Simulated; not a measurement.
# Timings for TbSe2: LDA and r²SCAN

The system is a crystal of composition TbSe2. A run at the r²SCAN+U level (6 atoms, 6×6×2 k mesh) needed 14 min, on 2 threads of an Intel Xeon Platinum 8488C (Sapphire Rapids).

Cell: 6 atoms, space group P-3m1, edges of 3.906, 3.906 and 12.603 Å, angles of 90°, 90° and 120°, 27.75 Å³ per atom. Single points with forces and stress, computed with an electronic-structure code. Settings: a 6×6×2 k mesh; spin-polarised. Each one ran with 2 threads of an Intel Xeon Platinum 8488C (Sapphire Rapids).
- LDA+U (plane waves to 420 eV with PAW; U = 7 eV on Tb): 62 s; no gap, pressure 1.8 GPa
- r²SCAN+U (plane waves to 500 eV with PAW; U = 6 eV on Tb): 14 min; no gap, pressure 6.2 GPa

No ratio is drawn from the two times, since the runs differ in settings.

The r²SCAN+U run was launched with `dft run input.yaml --threads 2 --pin off --max-ram 5632MiB --backend cpu --events-out ev --progress --plain --runs-dir out`.

Times are wall-clock times, each measured once on a host shared with other jobs, which makes it rough. The program was a development build of December 2026, and later builds may differ in speed. With spin, its times can include a search for a lower state. Some runs may not have reached the lowest state. The results hold for the settings shown, and need not be converged.
